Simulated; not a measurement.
# How long does r²SCAN take for RuAl3?

The system is a crystal of composition RuAl3. A relaxation of cell and atoms at the r²SCAN level (4 atoms, 12×12×12 k mesh) needed 26 s, on 1 thread of an Intel Xeon Platinum 8488C (Sapphire Rapids). Every run below took under a minute.

Starting cell: 4 atoms, space group Pm-3m, edges of 3.851 Å, angles of 90°, 14.28 Å³ per atom. Relaxations of cell and atoms, run with an electronic-structure code. Settings: a 12×12×12 k mesh; no spin polarisation.

| Method | Basis | Relaxed volume (Å³/atom) | Gap (eV) | Wall time | Hardware | Notes |
| --- | --- | --- | --- | --- | --- | --- |
| PBE | PAW, 420 eV | 14.42 | none | 32 s | 1 thread, Intel Xeon Platinum 8259CL (Cascade Lake) | also fields on a grid |
| r²SCAN | PAW, 500 eV | 14.12 | none | 26 s | 1 thread, Intel Xeon Platinum 8488C (Sapphire Rapids) |  |

No cost ratio is given, since the runs differ in hardware and settings.

The r²SCAN run was launched with `dft run input.yaml --threads 1 --pin off --max-ram 3072MiB --backend cpu --events-out ev --progress --plain --runs-dir out`.

Each time is the wall time of a single run on a host shared with other jobs, which makes it rough. The program was a development build of December 2026, and later builds may differ in speed. Results belong to these settings; their convergence is not shown here.
